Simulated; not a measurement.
# How long does CCSD(T) take for C4H8Li?

C4H8Li (SMILES [Li][CH2][C](C)C) has 13 atoms, and is taken here as neutral and with spin multiplicity 2. A run at the CCSD(T)/def2-SVP level (105 basis functions) needed 43 s, on 2 threads of an Arm Neoverse V1. Every run below took under a minute.

Neighbour distances: C–C 1.35 to 1.51 Å, Li–C 2.43 Å, C–H 1.09 to 1.10 Å. Single points, run with an electronic-structure code. Settings: unrestricted. Hardware for each run: 2 threads of an Arm Neoverse V1.
- PBE0 (def2-TZVPD, 237 functions; also forces): 17 s; energy −164.55375 hartree, dipole 3.68 D
- MP2 (def2-TZVPP, 255 functions; 4 frozen orbitals): 21 s; energy −164.32258 hartree, correlation energy −0.71869 hartree
- CCSD(T) (def2-SVP, 105 functions; 4 frozen orbitals): 43 s; energy −164.06859 hartree, correlation energy −0.64228 hartree

No ratio to PBE0/def2-TZVPD is drawn for MP2/def2-TZVPP or CCSD(T)/def2-SVP, since the runs differ in settings.

The CCSD(T)/def2-SVP run was launched with `dft run input.yaml --threads 2 --pin off --max-ram 4350MiB --events-out events.jsonl --progress --plain --runs-dir runs`.

Each time is the wall time of a single run on a shared host, where other jobs can slow it. The times of the program are those of a development build of December 2026. Unless noted, its times include a search for a lower state from other starts. The results hold for the settings shown, and need not be converged.
